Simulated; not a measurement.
# C3H10BN2P at 3 levels of theory: results, times and hardware

C3H10BN2P (SMILES NB(P)NC1CC1) has 17 atoms, and is taken here as neutral and with spin multiplicity 1. A run at the CCSD(T)/def2-SVP level (152 basis functions) took 37 s, on 4 threads of an Arm Neoverse V1. Every run below took under a minute.

Neighbour distances include: B–P 1.96 Å, C–N 1.43 Å, C–C 1.51 Å, B–N 1.41 to 1.42 Å. Single points, computed with an electronic-structure code. Each run used 4 threads of an Arm Neoverse V1.

| Method | Basis | Energy (hartree) | Correlation energy (hartree) | Wall time | Notes |
| --- | --- | --- | --- | --- | --- |
| MP2 | def2-TZVPP (368 functions) | −595.08780 | −1.18338 | 11 s | 11 frozen orbitals |
| CCSD(T) | def2-SVP (152 functions) | −594.57375 | −1.06668 | 37 s | 11 frozen orbitals |

No cost ratio is given, since the runs differ in settings.

Another geometry was used too. Neighbour distances include: B–P 1.93 Å, C–N 1.42 Å, C–C 1.50 Å, B–N 1.40 Å. Single point, computed with an electronic-structure code. Settings: def2-SVP (152 functions); no search from other starts. r²SCAN-D4 took 2.1 s on 4 threads of an Arm Neoverse V1. Result: energy −595.62113 hartree.

The CCSD(T)/def2-SVP run was launched with `dft run input.yaml --threads 4 --pin off --max-ram 7830MiB --events-out events.jsonl --progress --plain --runs-dir runs`.

Times are wall-clock times, each measured once on a shared host, where other jobs can slow it. The times of the program are those of a development build of December 2026. Unless noted, its times include a search for a lower state from other starts. The results hold for the settings shown, and need not be converged.
